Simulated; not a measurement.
How long does CCSD(T) take for CH5B2Si?

CH5B2Si has 9 atoms, and is taken here with a charge of +1 and with spin multiplicity 1. A run at the CCSD(T)/def2-TZVPP level (205 basis functions) finished in 53 s, on 2 threads of an Arm Neoverse V1. Every run below took under a minute.

Neighbour distances include: Si–C 1.76 Å, B–Si 2.01 Å, B–C 1.40 Å, Si–H 1.48 Å. Single points, run with an electronic-structure code. Settings: def2-TZVPP (205 functions). Hardware for each run: 2 threads of an Arm Neoverse V1.

Method     Energy (hartree)  Correlation energy (hartree)  HOMO–LUMO gap (eV)  Wall time  Notes
PBE-D4     −379.67354        –                             –                   2.4 s
r²SCAN-D4  −379.87630        –                             –                   4.7 s
B3LYP-D4   −380.01322        –                             –                   3.1 s
PBE0-D4    −379.72086        –                             5.73                3.1 s
ωB97M-V    −379.89422        –                             –                   10 s
CCSD(T)    −379.28582        −0.50048                      –                   53 s       8 frozen orbitals

With matching settings and hardware, r²SCAN-D4 took about 2.0 times as long as PBE-D4, ωB97M-V about 4.2 times and CCSD(T) about 22 times.

The CCSD(T) run was launched with:
    dft run in.yaml --threads 2 --pin off --events-out ev --progress --plain --max-ram 4352MiB

Times are wall-clock times, each measured once on a host shared with other jobs, which makes it rough. The times of the program are those of a development build of December 2026. Unless noted, its times include a search for a lower state from other starts. The results hold for the settings shown, and need not be converged.
